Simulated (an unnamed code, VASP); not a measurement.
# Timings for Al32HO48: PBE, HSE06 and more

The system is a supercell of composition Al32HO48. A run at the HSE06 level (81 atoms, 1×1×1 k mesh) needed 14 min in VASP, with 8 MPI ranks on an Intel Xeon Platinum 8375C (Ice Lake).

Cell: 81 atoms, edges of 10.361 Å, angles of 55.3°, 8.65 Å³ per atom. Single points with forces, stress and populations, computed with VASP 6.6.1. Settings: a 1×1×1 k mesh; spin-polarised; total moment held.
- PBE (plane waves to 520 eV with PAW (Al, H, O)): 2.5 min on one NVIDIA H100 GPU and 1 MPI rank on an AMD EPYC 7R13 (Zen 3); pressure 0.7 GPa, largest force 0.016 eV/Å, net moment 1.00 μB
- r²SCAN (plane waves to 580 eV with PAW (Al, H, O)): 11 min on one NVIDIA H100 GPU and 1 MPI rank on an AMD EPYC 7R13 (Zen 3); pressure −7.3 GPa, largest force 0.107 eV/Å, net moment 1.00 μB
- HSE06 (plane waves to 520 eV with PAW (Al, H, O); PRECFOCK = Fast): 14 min with 8 MPI ranks on an Intel Xeon Platinum 8375C (Ice Lake); pressure −7.5 GPa, largest force 0.137 eV/Å, net moment 1.00 μB

No ratio to PBE is drawn for r²SCAN or HSE06, since the runs differ in hardware or settings. The times of r²SCAN and HSE06 include a first step with PBE, which took 3.9 min and 1.7 min. A busy host probably lengthened the runs of PBE and r²SCAN.

The cell is the same as above. Single points with forces, run with the unnamed code. Settings: spin-polarised; total moment held. Each run used 8 threads of an Intel Xeon Platinum 8375C (Ice Lake).
- PBE (plane waves to 420 eV with PAW (an earlier set); 1×1×1 shifted mesh): gap 2.13 eV, largest force 0.032 eV/Å, net moment 1.00 μB
- r²SCAN (plane waves to 500 eV with PAW (an earlier set); 1×1×1 mesh): gap 3.20 eV, largest force 0.108 eV/Å, net moment 1.00 μB
- HSE06 (plane waves to 420 eV with PAW (an earlier set); 1×1×1 mesh): gap 3.96 eV, largest force 0.156 eV/Å, net moment 1.00 μB

No ratio to PBE is drawn for r²SCAN or HSE06, since the runs differ in settings.

Each step of the HSE06 (VASP) run was launched with `mpirun -np 8 vasp_gam > vasp.out`.

Times are wall-clock times, each measured once on a host shared with other jobs, which makes it rough. Other jobs may have used the GPU too. The unnamed code was a development build of December 2026. Gaps lie between the cell's highest filled and lowest empty level on the k mesh. The 1×1×1 mesh is coarse, and a denser one would cost more. The results hold for the settings shown, and need not be converged.
